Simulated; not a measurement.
# What PBE and CCSD(T) cost for CH7AlCl2Si

CH7AlCl2Si has 12 atoms, and is taken here as neutral and with spin multiplicity 1. A run at the CCSD(T)/def2-TZVPP level (297 basis functions) finished in 2.2 min, on 8 threads of an AMD EPYC 7R43 (Zen 3). Every run below took under five minutes.

Neighbour distances include: Al–Cl 2.09 Å, Al–Si 2.62 Å, Al–C 2.08 Å, Si–H 1.49 Å. The geometry comes from a search for a transition state. Single points, computed with an electronic-structure code. Hardware for each run: 8 threads of an AMD EPYC 7R43 (Zen 3).

| Method | Basis | Energy (hartree) | Correlation energy (hartree) | HOMO–LUMO gap (eV) | Wall time | Notes |
| --- | --- | --- | --- | --- | --- | --- |
| BLYP-D4 | def2-TZVPP (297 functions) | −1494.75592 | – | – | 1.7 s |  |
| PBE-D4 | def2-TZVPP (297 functions) | −1494.06013 | – | – | 2.1 s |  |
| B97M-V | def2-TZVPP (297 functions) | −1494.41301 | – | – | 6.5 s |  |
| r²SCAN-D4 | def2-TZVPP (297 functions) | −1494.64628 | – | – | 3.1 s |  |
| HF | STO-3G (48 functions) | −1475.30254 | – | – | 0.20 s |  |
| B3LYP-D4 | def2-TZVPP (297 functions) | −1494.87395 | – | – | 2.9 s |  |
| PBE0-D4 | def2-TZVPP (297 functions) | −1494.19468 | – | 5.85 | 3.2 s |  |
| ωB97M-V | def2-TZVPP (297 functions) | −1494.64978 | – | – | 7.0 s |  |
| B2PLYP | def2-TZVPP (297 functions) | −1494.23004 | – | – | 4.8 s | 21 frozen orbitals |
| MP2 | def2-QZVPP (547 functions) | −1492.82272 | −0.87019 | – | 20 s | 21 frozen orbitals |
| RPA@PBE | def2-TZVPP (297 functions) | −1493.24087 | −1.39695 | – | 4.8 s | 21 frozen orbitals |
| CCSD(T) | def2-TZVPP (297 functions) | −1492.82036 | −0.91156 | – | 2.2 min | 21 frozen orbitals |

At the same numerical settings on the same kind of machine, B2PLYP/def2-TZVPP took about 2.3 times as long as PBE-D4/def2-TZVPP, RPA@PBE/def2-TZVPP about 2.3 times and CCSD(T)/def2-TZVPP about 62 times. No ratio to PBE-D4/def2-TZVPP is drawn for MP2/def2-QZVPP, since the runs differ in settings.

The CCSD(T)/def2-TZVPP run was launched with `dft run in.yaml --threads 8 --pin off --events-out ev --progress --plain --max-ram 19148MiB`.

Times are wall-clock times, each measured once on a shared host, where other jobs can slow it. The program was a development build of December 2026, and later builds may differ in speed. Unless noted, its times include a search for a lower state from other starts. Results belong to these settings; their convergence is not shown here.
